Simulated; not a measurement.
# What r²SCAN and CCSD(T) cost for C5H6F2O

C5H6F2O (SMILES FC1=CCOC(F)C1) has 14 atoms, and is taken here as neutral and with spin multiplicity 1. A run at the CCSD(T)/def2-SVP level (142 basis functions) needed 38 s, on 4 threads of an Arm Neoverse V1. Every run below took under a minute.

Neighbour distances: C–F 1.34 to 1.39 Å, C–O 1.38 to 1.43 Å, C–C 1.33 to 1.53 Å, C–H 1.09 to 1.11 Å. Single points, computed with an electronic-structure code. Each one ran with 4 threads of an Arm Neoverse V1.
- MP2 (def2-TZVPP, 332 functions; 8 frozen orbitals): 9.0 s; energy −468.27287 hartree, correlation energy −1.53407 hartree
- CCSD(T) (def2-SVP, 142 functions; 8 frozen orbitals): 38 s; energy −467.48233 hartree, correlation energy −1.29794 hartree

No ratio is drawn from the two times, since the runs differ in settings.

Another geometry was used too. Neighbour distances: C–F 1.35 to 1.39 Å, C–O 1.37 to 1.42 Å, C–C 1.32 to 1.53 Å, C–H 1.08 to 1.10 Å. Single point, run with an electronic-structure code. Settings: def2-SVP (142 functions); no search from other starts. r²SCAN-D4 took 1.9 s on 4 threads of an Arm Neoverse V1. Result: energy −468.43710 hartree.

The CCSD(T)/def2-SVP run was launched with `dft run input.yaml --threads 4 --pin off --max-ram 7830MiB --events-out events.jsonl --progress --plain --runs-dir runs`.

Times are wall-clock times, each measured once on a host shared with other jobs, which makes it rough. The program was a development build of December 2026, and later builds may differ in speed. Unless noted, its times include a search for a lower state from other starts. The results hold for the settings shown, and need not be converged.
